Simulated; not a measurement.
# Timings for NbH2O4: PBE, CCSD(T) and more

NbH2O4 has 7 atoms, and is taken here as neutral and with spin multiplicity 2. A run at the CCSD(T)/def2-SVPD level (142 basis functions) needed 2.8 min, on 4 threads of an Arm Neoverse V2, building on an earlier run.

Neighbour distances: Nb–O 1.77 to 2.00 Å, O–H 0.96 Å. Single points, run with an electronic-structure code. Settings: unrestricted; no search from other starts; core potential; started from an earlier run. Each one ran with 4 threads of an Arm Neoverse V2.

| Method | Basis | Energy (hartree) | Correlation energy (hartree) | Wall time | Notes |
| --- | --- | --- | --- | --- | --- |
| PBE-D4 | def2-TZVPD (218 functions) | −359.09581 | – | 9.0 s |  |
| r²SCAN-D4 | def2-TZVPD (218 functions) | −359.25668 | – | 9.0 s |  |
| PBE0-D4 | def2-TZVPD (218 functions) | −359.01831 | – | 8.5 s |  |
| CCSD(T) | def2-SVPD (142 functions) | −358.01998 | −1.15461 | 2.8 min | 4 frozen orbitals |

No ratio to PBE-D4/def2-TZVPD is drawn for r²SCAN-D4/def2-TZVPD, PBE0-D4/def2-TZVPD or CCSD(T)/def2-SVPD, because of different settings or a start from an earlier run. ⟨S²⟩ of the unrestricted determinant reaches 1.09, against 0.75 for a pure spin state.

The CCSD(T)/def2-SVPD run was launched with `dft run in.yaml --threads 4 --pin off --events-out ev --progress --plain --max-ram 3916MiB`.

Each time is the wall time of a single run on a shared host, where other jobs can slow it. The times of the program are those of a development build of December 2026. The results hold for the settings shown, and need not be converged.
